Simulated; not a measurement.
# The cost of calculations on Li3ZrO

The system is a crystal of composition Li3ZrO. A run at the r²SCAN level (10 atoms, 12×12×2 k mesh) took 70 s, on 1 thread of an Intel Xeon at 2.5 GHz (Skylake/Cascade Lake). Every run below took under five minutes.

Cell: 10 atoms, space group P-3m1, edges of 3.170, 3.170 and 20.348 Å, angles of 90°, 90° and 120°, 17.71 Å³ per atom. Single points with forces and stress, run with an electronic-structure code. Settings: no spin polarisation. Each run used 1 thread of an Intel Xeon at 2.5 GHz (Skylake/Cascade Lake).

| Method | Basis | k mesh | Gap (eV) | Pressure (GPa) | Largest force (eV/Å) | Wall time |
| --- | --- | --- | --- | --- | --- | --- |
| PBE | PAW, 420 eV | 6×6×1 | none | 0.0 | 0.063 | 8.8 s |
| r²SCAN | PAW, 500 eV | 12×12×2 | none | −0.4 | 0.118 | 70 s |

No ratio is drawn from the two times, since the runs differ in settings.

The r²SCAN run was launched with `dft run input.yaml --threads 1 --pin off --max-ram 2560MiB --backend cpu --events-out ev --progress --plain --runs-dir out`.

Times are wall-clock times, each measured once on a shared host, where other jobs can slow it. The program was a development build of December 2026, and later builds may differ in speed. Results belong to these settings; their convergence is not shown here.
